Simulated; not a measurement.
# How long does r²SCAN take for YNiBi?

The system is a crystal of composition YNiBi. A relaxation of cell and atoms at the r²SCAN level (3 atoms, 10×10×10 k mesh) needed 58 s, on 1 thread of an Intel Xeon Platinum 8375C (Ice Lake).

Starting cell: 3 atoms, space group F-43m, edges of 4.563 Å, angles of 60°, 22.39 Å³ per atom. Relaxations of cell and atoms, computed with an electronic-structure code. Settings: a 10×10×10 k mesh; no spin polarisation.

| Method | Basis | Relaxed volume (Å³/atom) | Gap (eV) | Wall time | Hardware |
| --- | --- | --- | --- | --- | --- |
| PBE | PAW, 420 eV | 22.83 | 0.21 | 32 s | 1 thread, Intel Xeon 6975P-C (Granite Rapids) |
| r²SCAN | PAW, 500 eV | 22.36 | 0.31 | 58 s | 1 thread, Intel Xeon Platinum 8375C (Ice Lake) |

No ratio is drawn from the two times, since the runs differ in hardware and settings.

The r²SCAN run was launched with `dft run input.yaml --threads 1 --pin off --max-ram 2560MiB --backend cpu --events-out ev --progress --plain --runs-dir out`.

Each time is the wall time of a single run on a shared host, where other jobs can slow it. The times of the program are those of a development build of December 2026. Gaps are read on the k mesh, which can miss the band edges. Results belong to these settings; their convergence is not shown here.
